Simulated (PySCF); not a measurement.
The cost of calculations on C5H7BrO

C5H7BrO (SMILES CC(=O)C=C(C)Br) has 14 atoms, and is taken here as neutral and with spin multiplicity 1. A run at the PBE0/def2-SVP level (151 basis functions) finished in 7.7 s in PySCF, on 1 thread of an Intel Xeon 6975P-C (Granite Rapids). Every run below took under a minute.

Neighbour distances: C–Br 1.91 Å, C–O 1.21 Å, C–C 1.33 to 1.50 Å, C–H 1.09 Å. Single point, computed with PySCF 2.14.0 (with in-house routines). Settings: def2-SVP (151 functions); density fitting; continuum solvent, chloroform. PBE0 took 7.7 s on 1 thread of an Intel Xeon 6975P-C (Granite Rapids). Result: energy −2842.98877 hartree, HOMO–LUMO gap 5.81 eV, dipole 3.61 D.

The geometry is the same as above. NMR calculation, run with PySCF 2.14.0 (with in-house routines). Settings: pcSseg-1 (178 functions); density fitting; continuum solvent, chloroform. KT2 took 15 s on 1 thread of an Intel Xeon 6975P-C (Granite Rapids). Result: mean C shielding 77.5 ppm, mean H shielding 28.41 ppm, HOMO–LUMO gap 3.48 eV.

Each time is the wall time of a single run on a shared host, where other jobs can slow it. Results belong to these settings; their convergence is not shown here.
